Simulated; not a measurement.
# Timings for CH4GeTe: LDA, CCSD(T) and more

CH4GeTe (SMILES [CH2]1[GeH2][Te]1) has 7 atoms, and is taken here as neutral and with spin multiplicity 1. A run at the CCSD(T)/def2-TZVPP level (185 basis functions) needed 2.3 min, on 2 threads of an Arm Neoverse V1. Every run below took under five minutes.

Neighbour distances include: Ge–Te 2.51 Å, C–Te 2.21 Å, Ge–C 1.93 Å, Ge–H 1.53 Å. Single points, computed with an electronic-structure code. Settings: core potential. Hardware for each run: 2 threads of an Arm Neoverse V1.

| Method | Basis | Energy (hartree) | Correlation energy (hartree) | HOMO–LUMO gap (eV) | Dipole (D) | Wall time | Notes |
| --- | --- | --- | --- | --- | --- | --- | --- |
| LDA | def2-TZVPP (185 functions) | −2381.61256 | – | 2.98 | – | 1.6 s |  |
| revPBE-D4 | def2-TZVPP (185 functions) | −2385.43463 | – | 3.07 | – | 2.7 s |  |
| B97M-V | def2-TZVPP (185 functions) | −2385.14650 | – | 3.47 | – | 14 s |  |
| r²SCAN-D4 | def2-TZVPP (185 functions) | −2385.61678 | – | 3.41 | 1.73 | 7.0 s | also forces |
| HSE06-D4 | def2-TZVPP (185 functions) | −2385.24516 | – | 4.08 | – | 4.5 s |  |
| PBE0-D4 | def2-TZVPP (185 functions) | −2385.24911 | – | 4.84 | – | 3.9 s |  |
| r²SCANh-D4 | def2-TZVPP (185 functions) | −2385.59600 | – | 4.07 | – | 7.0 s |  |
| PBE-QIDH | def2-TZVPP (185 functions) | −2384.74828 | – | – | – | 8.0 s | 14 frozen orbitals |
| MP2 | def2-QZVPP (348 functions) | −2383.93937 | −1.33093 | – | – | 23 s | 14 frozen orbitals |
| RPA@PBE | def2-TZVPP (185 functions) | −2383.79420 | −1.28120 | – | – | 7.5 s | 14 frozen orbitals |
| CCSD(T) | def2-TZVPP (185 functions) | −2383.47834 | −0.91540 | – | – | 2.3 min | 14 frozen orbitals |

On like hardware and at like settings, PBE-QIDH/def2-TZVPP took about 5.0 times as long as LDA/def2-TZVPP, RPA@PBE/def2-TZVPP about 4.7 times and CCSD(T)/def2-TZVPP about 85 times. No ratio to LDA/def2-TZVPP is drawn for r²SCAN-D4/def2-TZVPP or MP2/def2-QZVPP, since the runs differ in settings.

The CCSD(T)/def2-TZVPP run was launched with `dft run in.yaml --threads 2 --pin off --events-out ev --progress --plain --max-ram 4352MiB`.

Each time is the wall time of a single run on a shared host, where other jobs can slow it. The program was a development build of December 2026, and later builds may differ in speed. Unless noted, its times include a search for a lower state from other starts. The results hold for the settings shown, and need not be converged.
